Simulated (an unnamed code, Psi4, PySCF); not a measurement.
# Timings for C2F3Si: PBE, CCSD(T) and more

C2F3Si (SMILES [C]#C[Si](F)(F)F) has 6 atoms, and is taken here as neutral and with spin multiplicity 4, which need not be its ground state.

Neighbour distances: Si–F 1.57 Å, Si–C 1.80 Å, C–C 1.21 Å. Single points, computed with Psi4 1.11. Settings: cc-pVDZ (88 functions); unrestricted.

| Method | Energy (hartree) | Correlation energy (hartree) | Dipole (D) | Wall time | Hardware | Notes |
| --- | --- | --- | --- | --- | --- | --- |
| PBE | −664.51765 | – | 1.79 | 80 s | 1 thread, Intel Xeon Platinum 8488C (Sapphire Rapids) | also forces |
| r²SCAN | −664.87746 | – | 2.01 | 1.7 min | 1 thread, Intel Xeon Platinum 8488C (Sapphire Rapids) | also forces |
| HF | −662.86314 | – | 2.61 | 24 s | 1 thread, Intel Xeon Platinum 8488C (Sapphire Rapids) | also forces |
| B3LYP | −665.06406 | – | 1.98 | 68 s | 1 thread, Intel Xeon 6975P-C (Granite Rapids) | also forces |
| HSE06 | −664.60992 | – | 2.08 | 89 s | 1 thread, Intel Xeon 6975P-C (Granite Rapids) |  |
| ωB97M-V | −664.92447 | – | 2.15 | 6.0 min | 1 thread, Intel Xeon 6975P-C (Granite Rapids) |  |
| DSD-PBEP86 | −664.10701 | – | – | 47 s | 1 thread, Intel Xeon 6975P-C (Granite Rapids) | 10 frozen orbitals; density fitting for correlation |
| MP2 | −663.65966 | −0.79652 | – | 15 s | 1 thread, Intel Xeon Platinum 8488C (Sapphire Rapids) | 10 frozen orbitals |
| MP3 | −663.67386 | −0.81072 | – | 17 s | 1 thread, Intel Xeon 6975P-C (Granite Rapids) | 10 frozen orbitals |
| CCSD | −663.68982 | −0.82667 | – | 2.7 min | 1 thread, Intel Xeon 6975P-C (Granite Rapids) | 10 frozen orbitals |

On like hardware and at like settings, CCSD took about 9.6 times as long as MP3. MP2 gives 96 % of the correlation energy of CCSD.

The geometry is the same as above. Single points, computed with the unnamed code. Settings: cc-pVDZ (88 functions); unrestricted. Each run used 1 thread of an Arm Neoverse V2.

| Method | Energy (hartree) | Correlation energy (hartree) | Notes |
| --- | --- | --- | --- |
| revPBE | −664.86082 | – |  |
| HF | −662.89499 | – |  |
| HSE06 | −664.53747 | – |  |
| MP2 | −663.68646 | −0.79147 | 10 frozen orbitals |
| CCSD(T) | −663.74195 | −0.84696 | 10 frozen orbitals |

No ratio to revPBE is drawn for HSE06, MP2 or CCSD(T), because of different settings or searches for a lower state. MP2 gives 93 % of the correlation energy of CCSD(T).

The geometry is the same as above. Single points, run with PySCF 2.14.0. Settings: cc-pVDZ (88 functions); unrestricted. Hardware for each run: 1 thread of an Intel Xeon 6975P-C (Granite Rapids).

| Method | Energy (hartree) | Dipole (D) | Notes |
| --- | --- | --- | --- |
| M06-2X | −664.91575 | 2.05 |  |
| B2PLYP | −664.61313 | – | 10 frozen orbitals |

The CCSD(T) run was launched with `dft run in.yaml --threads 1 --pin off --max-ram 3480MiB --events-out events.jsonl --progress --plain --runs-dir runs`.

Each time is the wall time of a single run on a shared host, where other jobs can slow it. The unnamed code was a development build of December 2026. Results belong to these settings; their convergence is not shown here.
